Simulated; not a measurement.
# Timings for Zr6RuGe: PBE and r²SCAN

The system is a crystal of composition Zr6RuGe. A run at the r²SCAN level (8 atoms, 6×6×6 k mesh) needed 28 s, on 1 thread of an Intel Xeon at 2.7 GHz. Every run below took under a minute.

Cell: 8 atoms, space group Pm-3, edges of 5.445 Å, angles of 90°, 20.18 Å³ per atom. Single points with forces and stress, computed with an electronic-structure code. Settings: no spin polarisation. Each one ran with 1 thread of an Intel Xeon at 2.7 GHz.
- PBE (plane waves to 420 eV with PAW; 4×4×4 mesh): 5.8 s; no gap, pressure 0.3 GPa, largest force 0.060 eV/Å
- r²SCAN (plane waves to 500 eV with PAW; 6×6×6 mesh): 28 s; no gap, pressure −0.4 GPa, largest force 0.158 eV/Å

No ratio is drawn from the two times, since the runs differ in settings.

The r²SCAN run was launched with `dft run input.yaml --threads 1 --pin off --max-ram 2560MiB --backend cpu --events-out ev --progress --plain --runs-dir out`.

Times are wall-clock times, each measured once on a shared host, where other jobs can slow it. The program was a development build of December 2026, and later builds may differ in speed. The results hold for the settings shown, and need not be converged.
